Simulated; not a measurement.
# How long does MP2 take for C3H7B?

C3H7B has 11 atoms, and is taken here with a charge of −1 and with spin multiplicity 2. A run at the MP2/def2-SVP level (91 basis functions) finished in 1.6 s, on 1 thread of an Arm Neoverse V1. Every run below took under ten seconds.

Neighbour distances: C–C 1.40 Å, B–C 1.51 to 1.62 Å, C–H 1.10 to 1.11 Å, B–H 1.24 Å. Single points, computed with an electronic-structure code. Settings: def2-SVP (91 functions); unrestricted. Hardware for each run: 1 thread of an Arm Neoverse V1.

| Method | Energy (hartree) | Correlation energy (hartree) | Wall time | Notes |
| --- | --- | --- | --- | --- |
| PBE | −143.02418 | – | 3.9 s |  |
| r²SCAN | −143.14520 | – | 8.1 s |  |
| HF | −142.20347 | – | 1.4 s |  |
| B3LYP | −143.24969 | – | 4.5 s |  |
| MP2 | −142.70626 | −0.50279 | 1.6 s | 4 frozen orbitals |

No ratio to PBE is drawn for r²SCAN, B3LYP or MP2, because of searches for a lower state.

The MP2 run was launched with `dft run in.yaml --threads 1 --pin off --max-ram 3480MiB --events-out events.jsonl --progress --plain --runs-dir runs`.

Times are wall-clock times, each measured once on a shared host, where other jobs can slow it. The times of the program are those of a development build of December 2026. Unless noted, its times include a search for a lower state from other starts. Results belong to these settings; their convergence is not shown here.
